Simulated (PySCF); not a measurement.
# C7H4Cl3FO2 at 2 levels of theory: results, times and hardware

C7H4Cl3FO2 (SMILES O=C1CC(=O)C(C(Cl)(Cl)Cl)=C1CF) has 17 atoms, and is taken here as neutral and with spin multiplicity 1. An NMR calculation at the PBE0/pcSseg-1 level (262 basis functions) finished in 65 s in PySCF, on 2 threads of an Intel Xeon Platinum 8488C (Sapphire Rapids). Every run below took under five minutes.

Neighbour distances include: C–Cl 1.78 Å, C–F 1.37 Å, C–O 1.20 Å, C–C 1.35 to 1.52 Å. NMR calculations, run with PySCF 2.14.0 (with in-house routines). Settings: density fitting. Each run used 2 threads of an Intel Xeon Platinum 8488C (Sapphire Rapids).
- PBE0 (pcSseg-1, 262 functions; also field gradients and a triplet excitation): 65 s; mean C shielding 50.4 ppm, mean H shielding 27.05 ppm, HOMO–LUMO gap 4.51 eV
- ωB97X-D (pcSseg-2, 545 functions): 3.9 min; mean C shielding 44.7 ppm, mean H shielding 27.19 ppm, HOMO–LUMO gap 8.14 eV

No cost ratio is given, since the runs differ in settings.

Times are wall-clock times, each measured once on a host shared with other jobs, which makes it rough. Results belong to these settings; their convergence is not shown here.
